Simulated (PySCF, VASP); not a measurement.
# GeSe at 5 levels of theory: results, times and hardware

The system is GeSe in a periodic box.

Cell: 2 atoms, edges of 9.000, 9.000 and 12.000 Å, angles of 90°. Single points, run with PySCF 2.14.0. Settings: Gaussian basis 6-31g* (all-electron); a 1×1×1 k mesh; no spin polarisation; integrals read from an earlier run. Each one ran with 2 threads of an Arm Neoverse V1.

| Method | Gap (eV) | Correlation energy (eV/atom) | Notes |
| --- | --- | --- | --- |
| RPA@PBE | – | −9.128 | 18 frozen bands |
| G₀W₀@PBE0 | 8.98 | – | 18 frozen bands |

The 8.98 eV of G₀W₀@PBE0 is a quasiparticle gap; its starting point has 5.18 eV.

The cell is the same as above. Single points with forces and stress, run with VASP 6.6.1. Settings: plane waves to 520 eV with PAW (Ge_d, Se); a 1×1×1 k mesh; no spin polarisation. Each one ran with 1 MPI rank on an Intel Xeon Platinum 8488C (Sapphire Rapids).

| Method | Gap (eV) | Largest force (eV/Å) | Wall time | Notes |
| --- | --- | --- | --- | --- |
| PBE | 3.44 | 0.545 | 49 s |  |
| r²SCAN-D4 | 3.77 | 0.003 | 4.8 min |  |
| HSE06-D4 | 4.38 | 0.112 | 3.9 min | PRECFOCK = Fast |

On like hardware and at like settings, r²SCAN-D4 took about 5.9 times as long as PBE. No ratio to PBE is drawn for HSE06-D4, since the runs differ in settings. From PBE to HSE06-D4 the gap goes from 3.44 to 4.38 eV. The time of HSE06-D4 includes a first step with PBE, which took 38 s.

The G₀W₀@PBE0 run was launched with `OMP_NUM_THREADS=2 python -u run.py > log`.

Times are wall-clock times, each measured once on a host shared with other jobs, which makes it rough. Gaps lie between the cell's highest filled and lowest empty level on the k mesh. Results belong to these settings; their convergence is not shown here.
